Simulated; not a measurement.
# How long does r²SCAN take for Si15NO32?

The system is a supercell of composition Si15NO32. A run at the r²SCAN level (48 atoms, 3×3×3 k mesh) took 9.1 min, on 4 threads of an Arm Neoverse V1.

Starting cell: 48 atoms, edges of 9.906 Å, angles of 119.6°, 119.6° and 90.7°, 14.40 Å³ per atom. Relaxation of the atoms, computed with an electronic-structure code. Further output: populations and field gradients. Settings: plane waves to 420 eV with PAW; a 3×3×3 k mesh; spin-polarised. PBE took 55 min on 4 threads of an Arm Neoverse V1. Result: gap 1.06 eV, net moment 1.00 μB.

Cell: 48 atoms, edges of 9.906 Å, angles of 119.6°, 119.6° and 90.7°, 14.40 Å³ per atom. Its atoms' positions may differ from those above. Single point with forces, stress, populations, fields on a grid and field gradients, run with an electronic-structure code. Settings: plane waves to 500 eV with PAW; a 3×3×3 k mesh; spin-polarised. r²SCAN took 9.1 min on 4 threads of an Arm Neoverse V1. Result: gap 1.70 eV, pressure −4.4 GPa, largest force 0.393 eV/Å, net moment 1.00 μB.

The r²SCAN run was launched with `dft run input.yaml --threads 4 --pin off --max-ram 10240MiB --backend cpu --events-out ev --progress --plain --runs-dir out`.

Each time is the wall time of a single run on a shared host, where other jobs can slow it. The times of the program are those of a development build of December 2026. With spin, its times can include a search for a lower state. Gaps lie between the cell's highest filled and lowest empty level on the k mesh. Results belong to these settings; their convergence is not shown here.
